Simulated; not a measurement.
Cu5 at 10 levels of theory: results, times and hardware

Cu5 has 5 atoms, and is taken here with a charge of −1 and with spin multiplicity 1. A run at the CCSD(T)/def2-SVPD level (170 basis functions) took 64 s, on 4 threads of an Arm Neoverse V2, building on an earlier run. Every run below took under five minutes.

Neighbour distances: Cu–Cu 2.31 to 2.40 Å. Single points, run with an electronic-structure code. Settings: no search from other starts. Hardware for each run: 4 threads of an Arm Neoverse V2.

Method     Basis                       Energy (hartree)  Correlation energy (hartree)  HOMO–LUMO gap (eV)  Wall time  Notes
PBE-D4     def2-TZVPD (240 functions)  −8201.59765       –                             1.02                5.5 s      started from an earlier run
revPBE-D4  def2-TZVPD (240 functions)  −8202.31114       –                             1.02                5.0 s      started from an earlier run
r²SCAN-D4  def2-TZVPD (240 functions)  −8202.71369       –                             1.18                14 s       started from an earlier run; also forces
HF         6-31G (135 functions)       −8193.11840       –                             4.59                6.5 s
B3LYP-D4   6-31G (135 functions)       −8201.37084       –                             1.78                9.0 s
PBE0-D4    def2-TZVPD (240 functions)  −8201.53313       –                             2.03                12 s       started from an earlier run
PBE-QIDH   def2-TZVPD (240 functions)  −8200.07808       –                             –                   20 s       45 frozen orbitals; started from an earlier run
MP2        def2-TZVPD (240 functions)  −8196.92057       −2.25043                      –                   15 s       45 frozen orbitals; started from an earlier run
RPA@PBE    def2-TZVPD (240 functions)  −8197.19233       −2.78879                      –                   17 s       45 frozen orbitals; started from an earlier run
CCSD(T)    def2-SVPD (170 functions)   −8195.10144       −1.56673                      –                   64 s       45 frozen orbitals; started from an earlier run

At the same numerical settings on the same kind of machine, B3LYP-D4/6-31G took about 1.4 times as long as HF/6-31G. No ratio to HF/6-31G is drawn for the other higher levels, since the runs differ in settings. The highest filled level lies above zero in at least one run, where the extra charge is then held only by the finite basis.

The CCSD(T)/def2-SVPD run was launched with:
    dft run in.yaml --threads 4 --pin off --events-out ev --progress --plain --max-ram 4787MiB

Times are wall-clock times, each measured once on a host shared with other jobs, which makes it rough. The times of the program are those of a development build of December 2026. The results hold for the settings shown, and need not be converged.
